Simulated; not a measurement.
Timings for MnAl15O24: PBE and r²SCAN

The system is a supercell of composition MnAl15O24 with a charge of +1 per cell. A run at the r²SCAN level (40 atoms, 3×3×3 k mesh) took 2.3 min, on 4 threads of an Intel Xeon Platinum 8375C (Ice Lake). Every run below took under five minutes.

Cell: 40 atoms, edges of 6.999 Å, angles of 85.7°, 8.50 Å³ per atom. Single points with forces, stress, populations and field gradients, computed with an electronic-structure code. Settings: a 3×3×3 k mesh; spin-polarised. Each one ran with 4 threads of an Intel Xeon Platinum 8375C (Ice Lake).

Method  Basis        Gap (eV)  Largest force (eV/Å)  Net moment (μB)  Wall time  Notes
PBE+U   PAW, 420 eV  2.43      0.359                 3.00             72 s       U = 3.9 eV on Mn
r²SCAN  PAW, 500 eV  3.03      0.089                 3.00             2.3 min

No cost ratio is given, since the runs differ in settings.

The r²SCAN run was launched with:
    dft run input.yaml --threads 4 --pin off --max-ram 8192MiB --backend cpu --events-out ev --progress --plain --runs-dir out

Times are wall-clock times, each measured once on a host shared with other jobs, which makes it rough. The times of the program are those of a development build of December 2026. With spin, its times can include a search for a lower state. Gaps lie between the cell's highest filled and lowest empty level on the k mesh. Results belong to these settings; their convergence is not shown here.
